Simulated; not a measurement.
# C3H5BrN2Si at 3 levels of theory: results, times and hardware

C3H5BrN2Si (SMILES [SiH3]c1[nH]ncc1Br) has 12 atoms, and is taken here as neutral and with spin multiplicity 1. A run at the CCSD(T)/def2-SVP level (145 basis functions) finished in 2.1 min, on 2 threads of an AMD EPYC (Zen 3). Every run below took under five minutes.

Neighbour distances include: C–Br 1.88 Å, Si–C 1.88 Å, N–N 1.34 Å, C–N 1.34 to 1.37 Å. Single points, run with an electronic-structure code. Hardware for each run: 2 threads of an AMD EPYC (Zen 3).
- MP2 (def2-TZVPP, 315 functions; 19 frozen orbitals): 46 s; energy −3088.09805 hartree, correlation energy −1.28476 hartree
- CCSD(T) (def2-SVP, 145 functions; 19 frozen orbitals): 2.1 min; energy −3087.27338 hartree, correlation energy −1.13169 hartree

No ratio is drawn from the two times, since the runs differ in settings.

Another geometry was used too. Neighbour distances include: C–Br 1.88 Å, Si–C 1.88 Å, N–N 1.33 Å, C–N 1.32 to 1.35 Å. Single point, run with an electronic-structure code. Settings: def2-SVP (145 functions); no search from other starts. r²SCAN-D4 took 11 s on 2 threads of an AMD EPYC (Zen 3). Result: energy −3089.72440 hartree, HOMO–LUMO gap 5.06 eV.

The CCSD(T)/def2-SVP run was launched with `dft run input.yaml --threads 2 --pin off --max-ram 5220MiB --events-out events.jsonl --progress --plain --runs-dir runs`.

Times are wall-clock times, each measured once on a host shared with other jobs, which makes it rough. The times of the program are those of a development build of December 2026. Unless noted, its times include a search for a lower state from other starts. The results hold for the settings shown, and need not be converged.
